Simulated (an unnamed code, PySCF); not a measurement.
# How long does CCSD(T) take for SiN2H6O2?

SiN2H6O2 has 11 atoms, and is taken here as neutral and with spin multiplicity 1. A run at the CCSD(T)/def2-TZVPP level (250 basis functions) needed 1.7 min in the unnamed code, on 8 threads of an Arm Neoverse V1.

Neighbour distances: Si–O 1.65 to 1.66 Å, Si–N 1.60 to 1.92 Å, O–H 0.96 Å, N–H 1.01 to 1.02 Å. The geometry need not be a minimum. Single points, run with the unnamed code. Each run used 8 threads of an Arm Neoverse V1.

| Method | Basis | Energy (hartree) | Correlation energy (hartree) | HOMO–LUMO gap (eV) | Wall time | Notes |
| --- | --- | --- | --- | --- | --- | --- |
| LDA | def2-TZVPP (250 functions) | −550.16467 | – | – | 0.86 s |  |
| PBE-D4 | def2-TZVPP (250 functions) | −552.87011 | – | – | 1.3 s |  |
| B97M-V | def2-TZVPP (250 functions) | −553.16610 | – | – | 4.7 s |  |
| r²SCAN-D4 | def2-TZVPP (250 functions) | −553.15082 | – | – | 2.7 s |  |
| HF | STO-3G (35 functions) | −544.18324 | – | – | 0.15 s |  |
| B3LYP-D4 | def2-TZVPP (250 functions) | −553.34247 | – | – | 1.6 s |  |
| PBE0-D4 | def2-TZVPP (250 functions) | −552.90158 | – | 5.71 | 1.7 s |  |
| ωB97M-V | def2-TZVPP (250 functions) | −553.20260 | – | – | 5.5 s |  |
| PBE-QIDH | def2-TZVPP (250 functions) | −552.78154 | – | – | 3.2 s | 9 frozen orbitals |
| MP2 | def2-QZVPP (478 functions) | −552.44413 | −1.12215 | – | 16 s | 9 frozen orbitals |
| RPA@PBE | def2-TZVPP (250 functions) | −552.85528 | −1.61672 | – | 4.2 s | 9 frozen orbitals |
| CCSD(T) | def2-TZVPP (250 functions) | −552.39953 | −1.10064 | – | 1.7 min | 9 frozen orbitals |

On like hardware and at like settings, PBE-QIDH/def2-TZVPP took about 0.67 times as long as B97M-V/def2-TZVPP, RPA@PBE/def2-TZVPP about 0.88 times and CCSD(T)/def2-TZVPP about 21 times. A ratio under one can come from fewer iterations or a quieter host. No ratio to B97M-V/def2-TZVPP is drawn for ωB97M-V/def2-TZVPP or MP2/def2-QZVPP, because of different settings or possibly different loads on the hosts.

Another geometry was used too. Neighbour distances: Si–O 1.65 Å, Si–N 1.70 Å, O–H 0.96 Å, N–H 1.00 to 1.01 Å. Single points, run with PySCF 2.14.0. Settings: 6-31G* (86 functions). Each run used 1 thread of an Arm Neoverse V1.

| Method | Energy (hartree) | Correlation energy (hartree) | HOMO–LUMO gap (eV) | Dipole (D) | Notes |
| --- | --- | --- | --- | --- | --- |
| PBE | −552.71872 | – | 6.05 | 0.28 |  |
| r²SCAN | −553.01173 | – | 7.10 | 0.25 |  |
| B3LYP | −553.18973 | – | 7.93 | 0.27 |  |
| B2PLYP | −552.79373 | – | – | – | 9 frozen orbitals |
| CCSD(T) | −551.99451 | −0.80816 | – | – | 9 frozen orbitals |

The CCSD(T)/def2-TZVPP run was launched with `dft run in.yaml --threads 8 --pin off --events-out ev --progress --plain --max-ram 19148MiB`.

Each time is the wall time of a single run on a shared host, where other jobs can slow it. The times of the unnamed code are those of a development build of December 2026. Unless noted, its times include a search for a lower state from other starts. Results belong to these settings; their convergence is not shown here.
